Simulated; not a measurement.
MoSi31 at 3 levels of theory: results, times and hardware

The system is a supercell of composition MoSi31 with a charge of −2 per cell. A run at the HSE06 level (32 atoms, 1×1×1 shifted k mesh) finished in 13 s, on 8 threads of an Intel Xeon 6975P-C (Granite Rapids), building on an earlier run.

Cell: 32 atoms, edges of 9.474 Å, angles of 109.5°, 20.46 Å³ per atom. Single points with forces, run with an electronic-structure code. Settings: a 1×1×1 shifted k mesh; no spin polarisation. Each one ran with 8 threads of an Intel Xeon 6975P-C (Granite Rapids).

Method  Basis                         Gap (eV)  Largest force (eV/Å)  Wall time  Notes
PBE     PAW (an earlier set), 550 eV  1.13      0.013                 2.2 s
r²SCAN  PAW (an earlier set), 500 eV  1.28      0.036                 2.9 s
HSE06   PAW (an earlier set), 420 eV  –         0.017                 13 s       started from an earlier run; also populations and analysis of states

No ratio to PBE is drawn for r²SCAN or HSE06, since the runs differ in settings. At one k point in this cell, the results of HSE06 may be off.

The HSE06 run was launched with:
    dft run input.yaml --threads 8 --pin off --max-ram 19783MiB --backend cpu --events-out ev --progress --plain --runs-dir out

Each time is the wall time of a single run on a host shared with other jobs, which makes it rough. The times of the program are those of a development build of December 2026. Gaps lie between the cell's highest filled and lowest empty level on the k mesh. The 1×1×1 mesh is coarse, and a denser one would cost more. The results hold for the settings shown, and need not be converged.
